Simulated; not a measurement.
# Timings for BSiH3O2F2: PBE0 and r²SCAN

BSiH3O2F2 (SMILES O[SiH2]OB(F)F) has 9 atoms, and is taken here as neutral and with spin multiplicity 1. A geometry optimisation at the r²SCAN-D4/def2-SVP level (103 basis functions) took 24 s, on 1 thread of an Intel Xeon 6975P-C (Granite Rapids). Every run below took under five minutes.

Neighbour distances at the start include: Si–O 1.71 to 1.78 Å, B–F 1.44 to 1.51 Å, B–O 1.38 Å, Si–H 1.43 Å. Geometry optimisation, run with an electronic-structure code. Settings: STO-3G (37 functions). PBE0-D4 took 2.3 min on 1 thread of an Intel Xeon at 2.5 GHz (Skylake/Cascade Lake). Result: energy −657.38814 hartree, dipole 1.62 D.

Neighbour distances at the start include: Si–O 1.67 to 1.70 Å, B–F 1.33 to 1.34 Å, B–O 1.35 Å, Si–H 1.49 to 1.50 Å. Geometry optimisation, run with an electronic-structure code. Settings: def2-SVP (103 functions). r²SCAN-D4 took 24 s on 1 thread of an Intel Xeon 6975P-C (Granite Rapids). Result: energy −665.96292 hartree, dipole 2.25 D.

The r²SCAN-D4/def2-SVP run was launched with `dft run input.yaml --threads 1 --pin off --max-ram 2560MiB --backend cpu --events-out ev --progress --plain --runs-dir out`.

Each time is the wall time of a single run on a host shared with other jobs, which makes it rough. The program was a development build of December 2026, and later builds may differ in speed. Unless noted, its times include a search for a lower state from other starts. The results hold for the settings shown, and need not be converged.
